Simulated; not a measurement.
# Timings for SiPH3: PBE, CCSDTQ and more

SiPH3 has 5 atoms, and is taken here as neutral and with spin multiplicity 1. A run at the CCSDTQ/cc-pVDZ level (51 basis functions) took 29 s, on one NVIDIA H100 GPU and 2 threads of an AMD EPYC 7R13 (Zen 3).

Neighbour distances: Si–P 2.17 Å, P–H 1.41 Å, Si–H 1.52 Å. The geometry need not be a minimum. Single points, run with an electronic-structure code.

| Method | Basis | Energy (hartree) | Correlation energy (hartree) | Dipole (D) | Wall time | Hardware | Notes |
| --- | --- | --- | --- | --- | --- | --- | --- |
| PBE | cc-pVTZ (110 functions) | −632.30147 | – | – | 1.7 s | 1 thread, AMD EPYC 7R13 (Zen 3) | unrestricted |
| r²SCAN | cc-pVTZ (110 functions) | −632.55601 | – | 1.16 | 5.0 s | 1 thread, AMD EPYC 7R13 (Zen 3) | unrestricted; also forces |
| HF | cc-pVTZ (110 functions) | −631.38463 | – | – | 5.5 s | 1 thread, AMD EPYC 7R13 (Zen 3) | unrestricted |
| B3LYP | cc-pVTZ (110 functions) | −632.65688 | – | – | 2.6 s | 1 thread, AMD EPYC 7R13 (Zen 3) | unrestricted |
| r²SCAN0 | cc-pVTZ (110 functions) | −632.54655 | – | – | 8.5 s | 1 thread, AMD EPYC 7R13 (Zen 3) | unrestricted |
| ωB97M-V | cc-pVTZ (110 functions) | −632.56221 | – | 0.85 | 8.5 s | 1 thread, AMD EPYC 7R13 (Zen 3) | unrestricted; also forces |
| B2PLYP | cc-pVTZ (110 functions) | −632.36438 | – | – | 4.7 s | 1 thread, AMD EPYC 7R13 (Zen 3) | 10 frozen orbitals; unrestricted |
| MP2 | cc-pVDZ (51 functions) | −631.56583 | −0.20860 | – | 4.2 s | 1 thread, Arm Neoverse V1 | 10 frozen orbitals; unrestricted; also forces |
| RPA@PBE | cc-pVTZ (110 functions) | −631.87074 | −0.51446 | – | 2.7 s | 1 thread, AMD EPYC 7R13 (Zen 3) | 10 frozen orbitals; unrestricted |
| CCSD(T) | cc-pVDZ (51 functions) | −631.61814 | −0.26100 | – | 1.4 s | 1 thread, Arm Neoverse V1 | 10 frozen orbitals; unrestricted; no search from other starts |
| CCSDT(Q) | cc-pVTZ (110 functions) | −631.70570 | −0.32135 | – | 6.5 s | 1 × NVIDIA H100 + 2 threads, AMD EPYC 7R13 (Zen 3) | 10 frozen orbitals |
| CCSDTQ | cc-pVDZ (51 functions) | −631.62009 | −0.26294 | – | 29 s | 1 × NVIDIA H100 + 2 threads, AMD EPYC 7R13 (Zen 3) | 10 frozen orbitals |

No ratio to PBE/cc-pVTZ is drawn for the higher levels, because of different hardware or settings or searches for a lower state.

Another geometry was used too. Neighbour distances: P–H 1.41 Å, Si–H 1.52 Å. No bond of normal length joins SiH and PH2, which come within 2.98 Å. The geometry need not be a minimum. Single points, run with an electronic-structure code.

| Method | Basis | Energy (hartree) | Wall time | Hardware | Notes |
| --- | --- | --- | --- | --- | --- |
| PBE | cc-pVTZ (110 functions) | −632.24626 | 4.8 s | 1 thread, AMD EPYC 7R13 (Zen 3) | unrestricted |
| MRCISD+Q(2,2) | cc-pVDZ (51 functions) | −631.56582 | 1.2 s | 1 thread, AMD EPYC 7R13 (Zen 3) | frozen core |
| SC-NEVPT2(2,2) | cc-pVTZ (110 functions) | −631.58995 | 1.6 s | 1 × NVIDIA H100 + 2 threads, AMD EPYC 7R13 (Zen 3) | frozen core |

No ratio to PBE/cc-pVTZ is drawn for MRCISD+Q(2,2)/cc-pVDZ or SC-NEVPT2(2,2)/cc-pVTZ, since the runs differ in hardware or settings.

The CCSDTQ/cc-pVDZ run was launched with `dft run in.yaml --threads 2 --pin off --events-out ev --progress --plain --max-ram 16896MiB --backend cuda --devices 0, --max-vram 18GiB`.

Times are wall-clock times, each measured once on a host shared with other jobs, which makes it rough. Other jobs may have used the GPU too. The times of the program are those of a development build of December 2026. Unless noted, its times include a search for a lower state from other starts. Results belong to these settings; their convergence is not shown here.
